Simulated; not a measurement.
# InSi19H30 at 3 levels of theory: results, times and hardware

InSi19H30 has 50 atoms, and is taken here with a charge of −1 and with spin multiplicity 3, which need not be its ground state. A run at the PBE0-D4/def2-SVP level (518 basis functions) finished in 36 s, on one NVIDIA H100 GPU and 2 threads of an AMD EPYC 7R13 (Zen 3). Every run below took under a minute.

Neighbour distances: In–Si 2.57 to 2.67 Å, Si–Si 2.34 to 2.37 Å, Si–H 1.50 to 1.51 Å. Single points, run with an electronic-structure code. Settings: def2-SVP (518 functions); unrestricted; no search from other starts; density fitting; core potential. Each one ran with one NVIDIA H100 GPU and 2 threads of an AMD EPYC 7R13 (Zen 3).
- PBE-D4 (started from an earlier run): 18 s; energy −5704.22259 hartree
- PBE0-D4: 36 s; energy −5704.78561 hartree
- ωB97M-V (started from an earlier run): 40 s; energy −5706.43156 hartree

No ratio to PBE-D4 is drawn for PBE0-D4 or ωB97M-V, because of different settings or a start from an earlier run. The highest filled level lies above zero in at least one run, where the extra charge is then held only by the finite basis.

The PBE0-D4 run was launched with `dft run in.yaml --threads 2 --pin off --events-out ev --progress --plain --max-ram 32768MiB --backend cuda --devices 0, --max-vram 18GiB`.

Times are wall-clock times, each measured once on a shared host, where other jobs can slow it. Other jobs may have used the GPU too. The times of the program are those of a development build of December 2026. Results belong to these settings; their convergence is not shown here.
